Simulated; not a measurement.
# The cost of calculations on Au3H2

Au3H2 has 5 atoms, and is taken here with a charge of +1 and with spin multiplicity 5, which need not be its ground state. A run at the RPA@PBE/def2-TZVP level (132 basis functions) needed 9.5 s, on 2 threads of an Intel Xeon Platinum 8375C (Ice Lake), building on an earlier run. Every run below took under a minute.

Neighbour distances: Au–H 1.75 to 1.80 Å. Single points, run with an electronic-structure code. Settings: def2-TZVP (132 functions); unrestricted; no search from other starts; core potential; started from an earlier run. Each run used 2 threads of an Intel Xeon Platinum 8375C (Ice Lake).

| Method | Energy (hartree) | Correlation energy (hartree) | Wall time | Notes |
| --- | --- | --- | --- | --- |
| LDA | −407.35338 | – | 2.0 s |  |
| PBE-D4 | −408.10447 | – | 4.5 s |  |
| r²SCAN-D4 | −408.15048 | – | 7.0 s |  |
| B3LYP-D4 | −408.13402 | – | 6.0 s |  |
| LC-ωPBE | −408.01055 | – | 15 s |  |
| PBE0-D4 | −407.95707 | – | 6.0 s |  |
| RPA@PBE | −406.71561 | −1.64784 | 9.5 s | no frozen orbitals |

No ratio to PBE-D4 is drawn for the higher levels, because of a start from an earlier run.

The RPA@PBE run was launched with `dft run in.yaml --threads 2 --pin off --events-out ev --progress --plain --max-ram 4352MiB`.

Each time is the wall time of a single run on a shared host, where other jobs can slow it. The times of the program are those of a development build of December 2026. The results hold for the settings shown, and need not be converged.
